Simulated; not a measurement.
# Timings for CH12OSi4Zn: PBE, CCSD(T) and more

CH12OSi4Zn has 19 atoms, and is taken here as neutral and with spin multiplicity 1. A run at the CCSD(T)/def2-TZVPP level (462 basis functions) needed 32 s, on one NVIDIA H100 GPU and 4 threads of an AMD EPYC 7R13 (Zen 3). Every run below took under a minute.

Neighbour distances include: Zn–O 1.78 Å, Zn–C 1.92 Å, Si–Si 2.35 Å, Si–O 1.63 Å. The geometry need not be a minimum. Single points, computed with an electronic-structure code. Hardware for each run: one NVIDIA H100 GPU and 4 threads of an AMD EPYC 7R13 (Zen 3).

| Method | Basis | Energy (hartree) | Correlation energy (hartree) | HOMO–LUMO gap (eV) | Wall time | Notes |
| --- | --- | --- | --- | --- | --- | --- |
| BLYP-D4 | def2-TZVPP (462 functions) | −3058.11583 | – | – | 4.8 s |  |
| PBE-D4 | def2-TZVPP (462 functions) | −3057.05625 | – | – | 4.8 s |  |
| B97M-V | def2-TZVPP (462 functions) | −3057.39091 | – | – | 7.5 s |  |
| r²SCAN-D4 | def2-TZVPP (462 functions) | −3057.88068 | – | – | 4.7 s |  |
| B3LYP-D4 | def2-TZVPP (462 functions) | −3058.23641 | – | – | 7.5 s |  |
| PBE0-D4 | def2-TZVPP (462 functions) | −3057.20077 | – | 6.00 | 7.0 s |  |
| ωB97M-V | def2-TZVPP (462 functions) | −3057.80040 | – | – | 11 s |  |
| B2PLYP | def2-TZVPP (462 functions) | −3057.19736 | – | – | 9.0 s | 31 frozen orbitals |
| MP2 | def2-QZVPP (854 functions) | −3055.01497 | −1.53617 | – | 8.0 s | 31 frozen orbitals |
| RPA@PBE | def2-TZVPP (462 functions) | −3055.57847 | −2.31536 | – | 9.5 s | 31 frozen orbitals |
| CCSD(T) | def2-TZVPP (462 functions) | −3054.92480 | −1.52966 | – | 32 s | 31 frozen orbitals |

No ratio to PBE-D4/def2-TZVPP is drawn for the higher levels, because of different settings or a GPU on a shared host.

The CCSD(T)/def2-TZVPP run was launched with `dft run in.yaml --threads 4 --pin off --events-out ev --progress --plain --max-ram 66560MiB --backend cuda --devices 0, --max-vram 37GiB`.

Each time is the wall time of a single run on a shared host, where other jobs can slow it. Other jobs may have used the GPU too. The times of the program are those of a development build of December 2026. Unless noted, its times include a search for a lower state from other starts. Results belong to these settings; their convergence is not shown here.
